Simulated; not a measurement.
# Timings for ZnAlH2OBr: HF and r²SCAN

ZnAlH2OBr has 6 atoms, and is taken here as neutral and with spin multiplicity 1. A run at the r²SCAN-D4/def2-SVP level (105 basis functions) needed 8.9 s, on 1 thread of an Intel Xeon at 2.5 GHz (Skylake/Cascade Lake).

Neighbour distances: Al–Br 2.29 Å, Zn–O 1.96 Å, Al–O 1.61 Å. No bond of normal length joins ZnAlOBr, H and H, which come within 0.83 Å. Single points, run with an electronic-structure code. Each run used 1 thread of an Intel Xeon at 2.5 GHz (Skylake/Cascade Lake).
- r²SCAN-D4 (def2-SVP, 105 functions; no search from other starts): 8.9 s; energy −4671.63947 hartree
- HF (STO-3G, 52 functions): 21 s; energy −4615.85336 hartree

No cost ratio is given, since the runs differ in settings. A busy host probably lengthened the run of HF/STO-3G.

The r²SCAN-D4/def2-SVP run was launched with `dft run input.yaml --threads 1 --pin off --max-ram 2610MiB --events-out events.jsonl --progress --plain --runs-dir runs`.

Each time is the wall time of a single run on a host shared with other jobs, which makes it rough. The times of the program are those of a development build of December 2026. Unless noted, its times include a search for a lower state from other starts. Results belong to these settings; their convergence is not shown here.
